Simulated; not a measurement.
# How long does r²SCAN take for GePNHF2?

GePNHF2 (SMILES N=[P][Ge]([F])[F]) has 6 atoms, and is taken here as neutral and with spin multiplicity 2. A run at the r²SCAN-D4/def2-SVP level (97 basis functions) needed 1.9 s, on 2 threads of an Intel Xeon 6975P-C (Granite Rapids). Every run below took under ten seconds.

Neighbour distances: Ge–P 2.70 Å, Ge–F 1.84 to 1.88 Å, P–N 1.53 Å, N–H 1.01 Å. Single points, run with an electronic-structure code. Settings: unrestricted. Each run used 2 threads of an Intel Xeon 6975P-C (Granite Rapids).
- r²SCAN-D4 (def2-SVP, 97 functions; no search from other starts): 1.9 s; energy −2672.70125 hartree
- HF (STO-3G, 43 functions): 1.0 s; energy −2638.96447 hartree

No cost ratio is given, since the runs differ in settings. ⟨S²⟩ of the unrestricted determinant reaches 1.31, against 0.75 for a pure spin state.

The r²SCAN-D4/def2-SVP run was launched with `dft run input.yaml --threads 2 --pin off --max-ram 4350MiB --events-out events.jsonl --progress --plain --runs-dir runs`.

Each time is the wall time of a single run on a host shared with other jobs, which makes it rough. The program was a development build of December 2026, and later builds may differ in speed. Unless noted, its times include a search for a lower state from other starts. Results belong to these settings; their convergence is not shown here.
